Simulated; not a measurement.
The cost of calculations on TaHO3

TaHO3 has 5 atoms, and is taken here as neutral and with spin multiplicity 1. A run at the CCSD(T)/def2-TZVPP level (163 basis functions) needed 30 s, on 4 threads of an Intel Xeon Platinum 8375C (Ice Lake), building on an earlier run. Every run below took under a minute.

Neighbour distances: Ta–O 1.85 to 1.93 Å, O–O 1.49 Å, O–H 0.96 Å. Single points, computed with an electronic-structure code. Settings: no search from other starts; core potential; started from an earlier run. Each one ran with 4 threads of an Intel Xeon Platinum 8375C (Ice Lake).

Method     Basis                       Energy (hartree)  Correlation energy (hartree)  HOMO–LUMO gap (eV)  Dipole (D)  Wall time  Notes
PBE-D4     def2-TZVP (139 functions)   −283.17040        –                             1.16                –           0.85 s
revPBE-D4  def2-TZVP (139 functions)   −283.36304        –                             1.17                –           0.85 s
B97M-V     def2-TZVP (139 functions)   −283.27998        –                             1.38                –           2.7 s
r²SCAN-D4  def2-TZVP (139 functions)   −283.27184        –                             1.45                3.03        1.8 s      also forces
B3LYP-D4   def2-TZVP (139 functions)   −283.37281        –                             2.68                –           1.6 s
HSE06-D4   def2-TZVP (139 functions)   −283.08336        –                             2.30                –           1.6 s
PBE0-D4    def2-TZVP (139 functions)   −283.09366        –                             3.08                –           1.1 s
B2PLYP     def2-TZVP (139 functions)   −283.08468        –                             –                   –           1.8 s      3 frozen orbitals
MP2        def2-TZVP (139 functions)   −282.64632        −1.05855                      –                   –           2.6 s      3 frozen orbitals
RPA@PBE    def2-TZVP (139 functions)   −283.06807        −1.56295                      –                   –           5.0 s      3 frozen orbitals
CCSD(T)    def2-TZVPP (163 functions)  −282.74307        −1.14755                      –                   –           30 s       3 frozen orbitals

No ratio to PBE-D4/def2-TZVP is drawn for the higher levels, because of different settings or a start from an earlier run.

The CCSD(T)/def2-TZVPP run was launched with:
    dft run in.yaml --threads 4 --pin off --events-out ev --progress --plain --max-ram 3916MiB

Times are wall-clock times, each measured once on a shared host, where other jobs can slow it. The times of the program are those of a development build of December 2026. Results belong to these settings; their convergence is not shown here.
